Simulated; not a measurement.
# How long does CCSD(T) take for C5H4BN3?

C5H4BN3 (SMILES Bc1nccnc1C#N) has 13 atoms, and is taken here as neutral and with spin multiplicity 1. A run at the CCSD(T)/def2-SVP level (146 basis functions) needed 95 s, on 2 threads of an Intel Xeon at 2.5 GHz (Skylake/Cascade Lake). Every run below took under five minutes.

Neighbour distances include: C–N 1.16 to 1.36 Å, C–C 1.41 to 1.45 Å, B–C 1.56 Å, C–H 1.10 Å. Single points, run with an electronic-structure code. Each run used 2 threads of an Intel Xeon at 2.5 GHz (Skylake/Cascade Lake).

| Method | Basis | Energy (hartree) | Correlation energy (hartree) | Wall time | Notes |
| --- | --- | --- | --- | --- | --- |
| MP2 | def2-TZVPP (335 functions) | −381.22232 | −1.43375 | 46 s | 9 frozen orbitals |
| CCSD(T) | def2-SVP (146 functions) | −380.63120 | −1.27048 | 95 s | 9 frozen orbitals |

No cost ratio is given, since the runs differ in settings.

Another geometry was used too. Neighbour distances include: C–N 1.15 to 1.34 Å, C–C 1.39 to 1.42 Å, B–C 1.56 Å, C–H 1.08 Å. Single point, run with an electronic-structure code. Settings: def2-SVP (146 functions); no search from other starts. r²SCAN-D4 took 5.4 s on 2 threads of an Intel Xeon at 2.5 GHz (Skylake/Cascade Lake). Result: energy −381.47267 hartree, HOMO–LUMO gap 2.62 eV.

The CCSD(T)/def2-SVP run was launched with `dft run input.yaml --threads 2 --pin off --max-ram 5220MiB --events-out events.jsonl --progress --plain --runs-dir runs`.

Each time is the wall time of a single run on a shared host, where other jobs can slow it. The times of the program are those of a development build of December 2026. Unless noted, its times include a search for a lower state from other starts. The results hold for the settings shown, and need not be converged.
